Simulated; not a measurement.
# How long does r²SCAN take for PtPbF6?

The system is a crystal of composition PtPbF6. A relaxation of cell and atoms at the r²SCAN level (8 atoms, 6×6×6 k mesh) took 1.9 min, on 1 thread of an Arm Neoverse V1. Every run below took under five minutes.

Starting cell: 8 atoms, space group R-3m, edges of 4.925 Å, angles of 98.4°, 14.40 Å³ per atom. Relaxations of cell and atoms, run with an electronic-structure code. Settings: a 6×6×6 k mesh; no spin polarisation.
- PBE (plane waves to 420 eV with PAW): 18 s on 1 thread of an Intel Xeon 6975P-C (Granite Rapids); relaxed volume 14.46 Å³/atom, gap 1.90 eV
- r²SCAN (plane waves to 500 eV with PAW): 1.9 min on 1 thread of an Arm Neoverse V1; relaxed volume 13.63 Å³/atom, gap 2.43 eV

No ratio is drawn from the two times, since the runs differ in hardware and settings.

The r²SCAN run was launched with `dft run input.yaml --threads 1 --pin off --max-ram 2560MiB --backend cpu --events-out ev --progress --plain --runs-dir out`.

Times are wall-clock times, each measured once on a host shared with other jobs, which makes it rough. The times of the program are those of a development build of December 2026. Gaps are read on the k mesh, which can miss the band edges. Results belong to these settings; their convergence is not shown here.
